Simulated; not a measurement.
How long does CCSDT(Q) take for AlGeH?

AlGeH has 3 atoms, and is taken here with a charge of +1 and with spin multiplicity 4, which need not be its ground state. A run at the CCSDT(Q)/cc-pVDZ level (50 basis functions) finished in 7.0 s, on 1 thread of an Arm Neoverse V1.

Neighbour distances: Al–Ge 2.39 Å, Al–H 1.60 Å. Single points, run with an electronic-structure code. Each one ran with 1 thread of an Arm Neoverse V1.

Method               Basis                   Energy (hartree)  Correlation energy (hartree)  Wall time  Notes
PBE                  cc-pVDZ (50 functions)  −2319.17773       –                             1.6 s      unrestricted
revPBE               cc-pVDZ (50 functions)  −2319.42537       –                             1.6 s      unrestricted
r²SCAN               cc-pVDZ (50 functions)  −2319.58912       –                             3.8 s      unrestricted
HF                   cc-pVDZ (50 functions)  −2317.52326       –                             1.4 s      unrestricted
B3LYP                cc-pVDZ (50 functions)  −2319.69159       –                             2.3 s      unrestricted
PBE0                 cc-pVDZ (50 functions)  −2319.25249       –                             2.3 s      unrestricted
ωB97M-V              cc-pVDZ (50 functions)  −2319.49204       –                             11 s       unrestricted
B2PLYP               cc-pVDZ (50 functions)  −2319.09148       –                             2.1 s      19 frozen orbitals; unrestricted
RPA@PBE              cc-pVDZ (50 functions)  −2317.70047       −0.20731                      2.0 s      19 frozen orbitals; unrestricted
FIC-NEVPT4(SD)(7,7)  STO-3G (28 functions)   −2291.14781       –                             2.6 s      frozen core; restricted open-shell; no search from other starts
CCSD(T)              cc-pVDZ (50 functions)  −2317.63838       −0.11512                      2.4 s      19 frozen orbitals; unrestricted
CCSDT(Q)             cc-pVDZ (50 functions)  −2317.63995       −0.11668                      7.0 s      19 frozen orbitals; unrestricted

No ratio to PBE/cc-pVDZ is drawn for the higher levels, because of different settings or searches for a lower state. CCSDT(Q)/cc-pVDZ lies 1.57 millihartree below CCSD(T)/cc-pVDZ.

The CCSDT(Q)/cc-pVDZ run was launched with:
    dft run in.yaml --threads 1 --pin off --events-out ev --progress --plain --max-ram 2393MiB

Each time is the wall time of a single run on a host shared with other jobs, which makes it rough. The times of the program are those of a development build of December 2026. Unless noted, its times include a search for a lower state from other starts. The results hold for the settings shown, and need not be converged.
